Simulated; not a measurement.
# How long does PBE0 take for ReS4?

ReS4 has 5 atoms, and is taken here with a charge of −1 and with spin multiplicity 3, which need not be its ground state. A run at the PBE0-D4/def2-TZVPD level (227 basis functions) finished in 70 s, on 4 threads of an Arm Neoverse V1. Every run below took under five minutes.

Neighbour distances: Re–S 2.15 Å. Single points, run with an electronic-structure code. Settings: def2-TZVPD (227 functions); unrestricted; no search from other starts; core potential. Each one ran with 4 threads of an Arm Neoverse V1.
- PBE-D4 (started from an earlier run): 10 s; energy −1670.75654 hartree
- r²SCAN-D4 (started from an earlier run): 50 s; energy −1671.30457 hartree
- PBE0-D4: 70 s; energy −1670.78881 hartree

No ratio to PBE-D4 is drawn for r²SCAN-D4 or PBE0-D4, because of different settings or a start from an earlier run. The highest filled level lies above zero in at least one run, where the extra charge is then held only by the finite basis.

The PBE0-D4 run was launched with `dft run in.yaml --threads 4 --pin off --events-out ev --progress --plain --max-ram 3916MiB`.

Times are wall-clock times, each measured once on a host shared with other jobs, which makes it rough. The program was a development build of December 2026, and later builds may differ in speed. The results hold for the settings shown, and need not be converged.
